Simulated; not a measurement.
Timings for K5As4: PBE and r²SCAN

The system is a crystal of composition K5As4. A relaxation of cell and atoms at the r²SCAN level (9 atoms, 8×8×4 k mesh) needed 3.2 min, on 4 threads of an Arm Neoverse V2. Every run below took under ten minutes.

Starting cell: 9 atoms, space group Cm, edges of 6.384, 6.384 and 10.413 Å, angles of 110.7°, 110.7° and 47.9°, 32.27 Å³ per atom. Relaxations of cell and atoms, computed with an electronic-structure code. Settings: an 8×8×4 k mesh; no spin polarisation.

Method  Basis        Relaxed volume (Å³/atom)  Gap (eV)  Wall time  Hardware
PBE     PAW, 420 eV  33.39                     none      5.8 min    1 thread, Intel Xeon 6975P-C (Granite Rapids)
r²SCAN  PAW, 500 eV  32.24                     none      3.2 min    4 threads, Arm Neoverse V2

No cost ratio is given, since the runs differ in hardware and settings.

The r²SCAN run was launched with:
    dft run input.yaml --threads 4 --pin off --max-ram 8192MiB --backend cpu --events-out ev --progress --plain --runs-dir out

Times are wall-clock times, each measured once on a shared host, where other jobs can slow it. The program was a development build of December 2026, and later builds may differ in speed. Results belong to these settings; their convergence is not shown here.
